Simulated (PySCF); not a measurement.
# Timings for C6H8OP: PBE0 and HSE06

C6H8OP (SMILES COc1c[p-]c(C)c1) has 16 atoms, and is taken here with a charge of −1 and with spin multiplicity 1. An NMR calculation at the HSE06/aug-cc-pVDZ level (260 basis functions) took 3.2 min in PySCF, on 1 thread of an Intel Xeon at 2.7 GHz. Every run below took under five minutes.

Neighbour distances: C–P 1.75 to 1.76 Å, C–O 1.39 to 1.41 Å, C–C 1.37 to 1.50 Å, C–H 1.08 to 1.10 Å. NMR calculations with field gradients and fields on a grid, computed with PySCF 2.14.0 (with in-house routines). Settings: density fitting.

| Method | Basis | Mean C shielding (ppm) | Mean H shielding (ppm) | HOMO–LUMO gap (eV) | Wall time | Hardware | Notes |
| --- | --- | --- | --- | --- | --- | --- | --- |
| HSE06 | aug-cc-pVDZ (260 functions) | 102.6 | 27.69 | 2.22 | 3.2 min | 1 thread, Intel Xeon at 2.7 GHz | also a triplet excitation |
| PBE0 | pcSseg-1 (183 functions) | 88.9 | 27.89 | 5.16 | 30 s | 1 thread, Arm Neoverse V2 |  |

No cost ratio is given, since the runs differ in hardware and settings.

Each time is the wall time of a single run on a host shared with other jobs, which makes it rough. Results belong to these settings; their convergence is not shown here.
